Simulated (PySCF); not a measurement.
# How long does PBE0 take for C9H17ClO?

C9H17ClO (SMILES CCC=C(Cl)COC(C)CC) has 28 atoms, and is taken here as neutral and with spin multiplicity 1. An NMR calculation at the PBE0/6-31G* level (192 basis functions) finished in 43 s in PySCF, on 1 thread of an Arm Neoverse V1. Every run below took under five minutes.

Neighbour distances: C–Cl 1.74 Å, C–O 1.40 to 1.43 Å, C–C 1.32 to 1.53 Å, C–H 1.08 to 1.10 Å. NMR calculations, run with PySCF 2.14.0 (with in-house routines). Settings: 6-31G* (192 functions); density fitting. Each run used 1 thread of an Arm Neoverse V1.
- OPBE: 85 s; mean C shielding 141.6 ppm, mean H shielding 30.29 ppm, HOMO–LUMO gap 5.19 eV
- PBE0: 43 s; mean C shielding 141.2 ppm, mean H shielding 30.30 ppm, HOMO–LUMO gap 7.30 eV

No cost ratio is given, since the runs differ in settings.

Each time is the wall time of a single run on a host shared with other jobs, which makes it rough. The results hold for the settings shown, and need not be converged.
